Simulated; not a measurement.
# Timings for LiSr2AlGe2: PBE, r²SCAN and more

The system is a periodic cell of composition LiSr2AlGe2. A relaxation of cell and atoms at the r²SCAN level (24 atoms, 4×4×6 k mesh) finished in 4.3 min, on 8 threads of an Arm Neoverse V1.

Starting cell: 24 atoms, space group Cmce, edges of 9.694, 9.694 and 6.339 Å, angles of 90°, 90° and 98.4°, 24.56 Å³ per atom. Relaxations of cell and atoms, computed with an electronic-structure code. Settings: a 4×4×6 k mesh; no spin polarisation. Hardware for each run: 8 threads of an Arm Neoverse V1.

| Method | Basis | Relaxed volume (Å³/atom) | Gap (eV) | Wall time |
| --- | --- | --- | --- | --- |
| LDA | PAW, 420 eV | 22.67 | none | 3.1 min |
| PBE-D3(BJ) | PAW, 420 eV | 23.43 | none | 3.2 min |
| r²SCAN | PAW, 500 eV | 24.23 | none | 4.3 min |

No ratio to PBE-D3(BJ) is drawn for r²SCAN, since the runs differ in settings.

The r²SCAN run was launched with `dft run input.yaml --threads 8 --pin off --max-ram 22528MiB --backend cpu --events-out ev --progress --plain --runs-dir out`.

Each time is the wall time of a single run on a host shared with other jobs, which makes it rough. The program was a development build of December 2026, and later builds may differ in speed. The results hold for the settings shown, and need not be converged.
